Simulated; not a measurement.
# How long does CCSD(T) take for C3H5ClF2?

C3H5ClF2 (SMILES CCC(F)(F)Cl) has 11 atoms, and is taken here as neutral and with spin multiplicity 1. A run at the CCSD(T)/def2-SVP level (113 basis functions) took 18 s, on 2 threads of an Arm Neoverse V2. Every run below took under a minute.

Neighbour distances: C–Cl 1.79 Å, C–F 1.34 Å, C–C 1.51 to 1.52 Å, C–H 1.10 Å. Single points, run with an electronic-structure code. Each run used 2 threads of an Arm Neoverse V2.

| Method | Basis | Energy (hartree) | Correlation energy (hartree) | HOMO–LUMO gap (eV) | Dipole (D) | Wall time | Notes |
| --- | --- | --- | --- | --- | --- | --- | --- |
| PBE0 | def2-SVPD (173 functions) | −776.39063 | – | 9.55 | 2.36 | 6.3 s | also forces |
| MP2 | def2-TZVPP (267 functions) | −776.24391 | −1.19897 | – | – | 7.8 s | 10 frozen orbitals |
| CCSD(T) | def2-SVP (113 functions) | −775.50266 | −0.99593 | – | – | 18 s | 10 frozen orbitals |

No ratio to PBE0/def2-SVPD is drawn for MP2/def2-TZVPP or CCSD(T)/def2-SVP, since the runs differ in settings.

Another geometry was used too. Neighbour distances: C–Cl 1.79 Å, C–F 1.35 Å, C–C 1.52 Å, C–H 1.09 Å. Single point, computed with an electronic-structure code. Settings: def2-SVP (113 functions); no search from other starts. r²SCAN-D4 took 2.4 s on 2 threads of an Arm Neoverse V2. Result: energy −776.65832 hartree.

The CCSD(T)/def2-SVP run was launched with `dft run input.yaml --threads 2 --pin off --max-ram 4350MiB --events-out events.jsonl --progress --plain --runs-dir runs`.

Times are wall-clock times, each measured once on a shared host, where other jobs can slow it. The times of the program are those of a development build of December 2026. Unless noted, its times include a search for a lower state from other starts. Results belong to these settings; their convergence is not shown here.
